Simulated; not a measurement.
# B2SiH2BrF: results and run times by method

B2SiH2BrF (SMILES FB[Si]BBr) has 7 atoms, and is taken here as neutral and with spin multiplicity 1. A run at the r²SCAN-D4/def2-SVP level (102 basis functions) took 1.8 s, on 2 threads of an Intel Xeon Platinum 8259CL (Cascade Lake).

Neighbour distances: B–Br 1.93 Å, B–Si 1.87 to 1.89 Å, B–F 1.34 Å, B–H 1.17 to 1.18 Å. Single points, computed with an electronic-structure code. Each run used 2 threads of an Intel Xeon Platinum 8259CL (Cascade Lake).

| Method | Basis | Energy (hartree) | HOMO–LUMO gap (eV) | Wall time | Notes |
| --- | --- | --- | --- | --- | --- |
| r²SCAN-D4 | def2-SVP (102 functions) | −3013.74063 | 1.39 | 1.8 s | no search from other starts |
| HF | STO-3G (44 functions) | −2978.17827 | – | 0.31 s |  |

No cost ratio is given, since the runs differ in settings.

The r²SCAN-D4/def2-SVP run was launched with `dft run input.yaml --threads 2 --pin off --max-ram 4350MiB --events-out events.jsonl --progress --plain --runs-dir runs`.

Each time is the wall time of a single run on a host shared with other jobs, which makes it rough. The times of the program are those of a development build of December 2026. Unless noted, its times include a search for a lower state from other starts. The results hold for the settings shown, and need not be converged.
